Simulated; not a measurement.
# What PBE and HSE06 cost for Zn16GeS15

The system is a supercell of composition Zn16GeS15 with a charge of −2 per cell. A run at the HSE06 level (32 atoms, 1×1×1 shifted k mesh) finished in 54 s, on 8 threads of an Arm Neoverse V2, building on an earlier run. Every run below took under a minute.

Cell: 32 atoms, edges of 9.429 Å, angles of 109.5°, 20.16 Å³ per atom. Single points with forces, computed with an electronic-structure code. Settings: a 1×1×1 shifted k mesh; no spin polarisation. Each run used 8 threads of an Arm Neoverse V2.

| Method | Basis | Gap (eV) | Largest force (eV/Å) | Wall time | Notes |
| --- | --- | --- | --- | --- | --- |
| PBE | PAW (an earlier set), 550 eV | 2.20 | 0.029 | 8.3 s |  |
| r²SCAN | PAW (an earlier set), 500 eV | 2.58 | 0.101 | 10 s |  |
| HSE06 | PAW (an earlier set), 420 eV | – | 0.042 | 54 s | started from an earlier run; also populations and analysis of states |

No ratio to PBE is drawn for r²SCAN or HSE06, since the runs differ in settings. At one k point in this cell, the results of HSE06 may be off.

The HSE06 run was launched with `dft run input.yaml --threads 8 --pin off --max-ram 19783MiB --backend cpu --events-out ev --progress --plain --runs-dir out`.

Times are wall-clock times, each measured once on a shared host, where other jobs can slow it. The times of the program are those of a development build of December 2026. Gaps lie between the cell's highest filled and lowest empty level on the k mesh. The 1×1×1 mesh is coarse, and a denser one would cost more. Results belong to these settings; their convergence is not shown here.
